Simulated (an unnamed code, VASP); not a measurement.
# SiC: results and run times by method

The system is a periodic cell of composition SiC. A run at the HSE06 level (64 atoms, 1×1×1 k mesh) finished in 3.9 min in VASP, on one NVIDIA H100 GPU and 1 MPI rank on an AMD EPYC 7R13 (Zen 3).

Cell: 64 atoms, space group P1, edges of 8.714 Å, angles of 90°, 10.34 Å³ per atom. Single point with forces, stress and fields on a grid, run with VASP 6.6.1. Settings: plane waves to 520 eV with PAW (C, Si); a 1×1×1 k mesh; no spin polarisation. HSE06 (PRECFOCK = Fast) took 3.9 min on one NVIDIA H100 GPU and 1 MPI rank on an AMD EPYC 7R13 (Zen 3). Result: gap 1.70 eV, pressure 1.1 GPa, largest force 8.619 eV/Å.

The forces show that the atoms are well away from equilibrium. The time of HSE06 includes a first step with PBE, which took 36 s. A busy host probably lengthened the run of HSE06.

The cell is the same as above. Single point with forces, populations and analysis of states, run with the unnamed code. Settings: plane waves to 420 eV with PAW; a 1×1×1 k mesh; no spin polarisation; PBE. Result: gap 0.81 eV, largest force 8.420 eV/Å.

The forces show that the atoms are well away from equilibrium.

Each step of the HSE06 run was launched with `mpirun -np 1 vasp_gam > vasp.out`.

Each time is the wall time of a single run on a shared host, where other jobs can slow it. Other jobs may have used the GPU too. The unnamed code was a development build of December 2026. Gaps are read on the k mesh, which can miss the band edges. The 1×1×1 mesh is coarse, and a denser one would cost more. Results belong to these settings; their convergence is not shown here.
